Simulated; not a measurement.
# What PBE and CCSD(T) cost for C2H10SSi

C2H10SSi has 14 atoms, and is taken here as neutral and with spin multiplicity 1. A run at the CCSD(T)/def2-TZVPP level (286 basis functions) finished in 51 s, on 8 threads of an Intel Xeon Platinum 8488C (Sapphire Rapids). Every run below took under a minute.

Neighbour distances include: Si–S 2.57 Å, Si–C 1.86 Å, S–H 1.34 Å, Si–H 1.51 to 1.74 Å. No bond of normal length joins C2H9SSi and H, which come within 0.91 Å. The geometry comes from a search for a transition state. Single points, computed with an electronic-structure code. Hardware for each run: 8 threads of an Intel Xeon Platinum 8488C (Sapphire Rapids).

| Method | Basis | Energy (hartree) | Correlation energy (hartree) | HOMO–LUMO gap (eV) | Wall time | Notes |
| --- | --- | --- | --- | --- | --- | --- |
| LDA | def2-TZVPP (286 functions) | −766.56928 | – | – | 2.3 s |  |
| PBE-D4 | def2-TZVPP (286 functions) | −769.47351 | – | – | 4.3 s |  |
| B97M-V | def2-TZVPP (286 functions) | −769.73665 | – | – | 3.3 s |  |
| r²SCAN-D4 | def2-TZVPP (286 functions) | −769.80584 | – | – | 7.0 s |  |
| HF | STO-3G (38 functions) | −759.21102 | – | – | 0.10 s |  |
| B3LYP-D4 | def2-TZVPP (286 functions) | −769.97405 | – | – | 2.2 s |  |
| PBE0-D4 | def2-TZVPP (286 functions) | −769.55064 | – | 6.24 | 3.7 s |  |
| ωB97M-V | def2-TZVPP (286 functions) | −769.78985 | – | – | 3.3 s |  |
| B2PLYP | def2-TZVPP (286 functions) | −769.56654 | – | – | 2.7 s | 12 frozen orbitals |
| MP2 | def2-QZVPP (554 functions) | −768.77921 | −0.76890 | – | 12 s | 12 frozen orbitals |
| RPA@PBE | def2-TZVPP (286 functions) | −769.20117 | −1.26956 | – | 2.5 s | 12 frozen orbitals |
| CCSD(T) | def2-TZVPP (286 functions) | −768.79963 | −0.81423 | – | 51 s | 12 frozen orbitals |

On like hardware and at like settings, B2PLYP/def2-TZVPP took about 0.83 times as long as B97M-V/def2-TZVPP, RPA@PBE/def2-TZVPP about 0.75 times and CCSD(T)/def2-TZVPP about 15 times. A ratio under one can come from fewer iterations or a quieter host. No ratio to B97M-V/def2-TZVPP is drawn for PBE0-D4/def2-TZVPP or MP2/def2-QZVPP, because of different settings or possibly different loads on the hosts.

The CCSD(T)/def2-TZVPP run was launched with `dft run in.yaml --threads 8 --pin off --events-out ev --progress --plain --max-ram 19148MiB`.

Each time is the wall time of a single run on a shared host, where other jobs can slow it. The program was a development build of December 2026, and later builds may differ in speed. Unless noted, its times include a search for a lower state from other starts. Results belong to these settings; their convergence is not shown here.
